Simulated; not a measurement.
# What PBE and CCSD(T) cost for CH5BGaNS

CH5BGaNS has 10 atoms, and is taken here with a charge of +1 and with spin multiplicity 2. A run at the CCSD(T)/def2-TZVPP level (253 basis functions) finished in 38 s, on one NVIDIA H100 GPU and 2 threads of an AMD EPYC 7R13 (Zen 3).

Neighbour distances include: Ga–N 1.85 Å, C–S 1.87 Å, B–S 1.77 Å, B–N 1.39 Å. Single points, computed with an electronic-structure code. Settings: unrestricted.

| Method | Basis | Energy (hartree) | Correlation energy (hartree) | Wall time | Hardware | Notes |
| --- | --- | --- | --- | --- | --- | --- |
| PBE-D4 | def2-TZVPP (253 functions) | −2442.93430 | – | 24 s | 2 threads, AMD EPYC 7R13 (Zen 3) |  |
| r²SCAN-D4 | def2-TZVPP (253 functions) | −2443.44467 | – | 27 s | 2 threads, AMD EPYC 7R13 (Zen 3) |  |
| B3LYP-D4 | def2-TZVPP (253 functions) | −2443.63555 | – | 23 s | 2 threads, AMD EPYC 7R13 (Zen 3) |  |
| PBE0-D4 | def2-TZVPP (253 functions) | −2443.01517 | – | 23 s | 2 threads, AMD EPYC 7R13 (Zen 3) |  |
| ωB97M-V | def2-TZVPP (253 functions) | −2443.36496 | – | 83 s | 2 threads, AMD EPYC 7R13 (Zen 3) |  |
| B2PLYP | def2-TZVPP (253 functions) | −2442.94944 | – | 45 s | 2 threads, AMD EPYC 7R13 (Zen 3) | 17 frozen orbitals |
| MP2 | def2-QZVPP (480 functions) | −2441.68900 | −1.11869 | 41 s | 1 × NVIDIA H100 + 2 threads, AMD EPYC 7R13 (Zen 3) | 17 frozen orbitals |
| CCSD(T) | def2-TZVPP (253 functions) | −2441.42108 | −0.90805 | 38 s | 1 × NVIDIA H100 + 2 threads, AMD EPYC 7R13 (Zen 3) | 17 frozen orbitals |

No ratio to PBE-D4/def2-TZVPP is drawn for the higher levels, because of different hardware or settings or searches for a lower state.

The CCSD(T)/def2-TZVPP run was launched with `dft run in.yaml --threads 2 --pin off --events-out ev --progress --plain --max-ram 32768MiB --backend cuda --devices 0, --max-vram 18GiB`.

Each time is the wall time of a single run on a host shared with other jobs, which makes it rough. Other jobs may have used the GPU too. The times of the program are those of a development build of December 2026. Unless noted, its times include a search for a lower state from other starts. Results belong to these settings; their convergence is not shown here.
